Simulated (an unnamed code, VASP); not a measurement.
# The cost of calculations on Ga12P13

The system is a supercell of composition Ga12P13 with a charge of −2 per cell. A run at the HSE06 level (25 atoms, 1×1×1 shifted k mesh) needed 11 s in the unnamed code, on one NVIDIA H100 GPU and 4 threads of an AMD EPYC 7R13 (Zen 3).

Cell: 25 atoms, edges of 7.691, 7.691 and 11.537 Å, angles of 60°, 19.30 Å³ per atom. Single points with forces, populations and analysis of states, computed with the unnamed code. Settings: a 1×1×1 shifted k mesh; spin-polarised; symmetry off.
- r²SCAN (plane waves to 500 eV with PAW): 40 s on 4 threads of an AMD EPYC 7R13 (Zen 3); gap 0.22 eV, largest force 0.455 eV/Å, net moment 1.00 μB
- HSE06 (plane waves to 420 eV with PAW): 11 s on one NVIDIA H100 GPU and 4 threads of an AMD EPYC 7R13 (Zen 3); largest force 0.345 eV/Å

No ratio is drawn from the two times, since the runs differ in hardware and settings. At one k point in this cell, the results of HSE06 may be off.

The cell is the same as above. Single point with forces, stress and populations, run with VASP 6.6.1. Settings: plane waves to 400 eV with PAW (Ga_d, P); a 1×1×1 shifted k mesh; spin-polarised; symmetry off; PBEsol. Result: largest force 0.020 eV/Å.

A busy host probably lengthened the run of PBEsol.

The HSE06 run was launched with `dft run in.yaml --threads 4 --pin off --max-ram 42750MiB --runs-dir r --events-out ev --progress --plain --backend cuda --devices 0, --max-vram 37GiB`.

Each time is the wall time of a single run on a host shared with other jobs, which makes it rough. Other jobs may have used the GPU too. The unnamed code was a development build of December 2026, and later builds may differ in speed. With spin, its times can include a search for a lower state. Gaps lie between the cell's highest filled and lowest empty level on the k mesh. The 1×1×1 mesh is coarse, and a denser one would cost more. Results belong to these settings; their convergence is not shown here.
